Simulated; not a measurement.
# Timings for C2H7FN2Si: PBE, CCSD(T) and more

C2H7FN2Si (SMILES NCC(F)=N[SiH3]) has 13 atoms, and is taken here as neutral and with spin multiplicity 1. A run at the CCSD(T)/def2-TZVPP level (295 basis functions) needed 4.8 s, on one NVIDIA H100 GPU and 2 threads of an AMD EPYC 7R13 (Zen 3). Every run below took under ten seconds.

Neighbour distances include: Si–N 1.73 Å, C–F 1.36 Å, C–N 1.24 to 1.44 Å, C–C 1.50 Å. Single points, computed with an electronic-structure code. Hardware for each run: one NVIDIA H100 GPU and 2 threads of an AMD EPYC 7R13 (Zen 3).

| Method | Basis | Energy (hartree) | Correlation energy (hartree) | HOMO–LUMO gap (eV) | Dipole (D) | Wall time | Notes |
| --- | --- | --- | --- | --- | --- | --- | --- |
| PBE-D4 | def2-TZVPP (295 functions) | −578.92612 | – | 4.43 | 0.18 | 2.5 s | also forces |
| r²SCAN-D4 | def2-TZVPP (295 functions) | −579.22602 | – | 5.01 | 0.23 | 2.7 s | also forces |
| B3LYP-D4 | def2-TZVPP (295 functions) | −579.44239 | – | 6.54 | 0.17 | 2.2 s | also forces |
| PBE0-D4 | def2-TZVPP (295 functions) | −578.96616 | – | 7.05 | – | 1.7 s |  |
| ωB97X-V | def2-TZVPP (295 functions) | −579.26363 | – | 11.88 | – | 2.6 s |  |
| B2PLYP | def2-TZVPP (295 functions) | −579.06852 | – | – | – | 2.5 s | 10 frozen orbitals |
| MP2 | def2-QZVPP (565 functions) | −578.43734 | −1.19310 | – | – | 6.0 s | 10 frozen orbitals |
| CCSD(T) | def2-TZVPP (295 functions) | −578.41859 | −1.19647 | – | – | 4.8 s | 10 frozen orbitals |

No ratio to PBE-D4/def2-TZVPP is drawn for the higher levels, because of different settings or a GPU on a shared host.

The CCSD(T)/def2-TZVPP run was launched with `dft run in.yaml --threads 2 --pin off --events-out ev --progress --plain --max-ram 22528MiB --backend cuda --devices 0, --max-vram 18GiB`.

Times are wall-clock times, each measured once on a host shared with other jobs, which makes it rough. Other jobs may have used the GPU too. The times of the program are those of a development build of December 2026. Unless noted, its times include a search for a lower state from other starts. The results hold for the settings shown, and need not be converged.
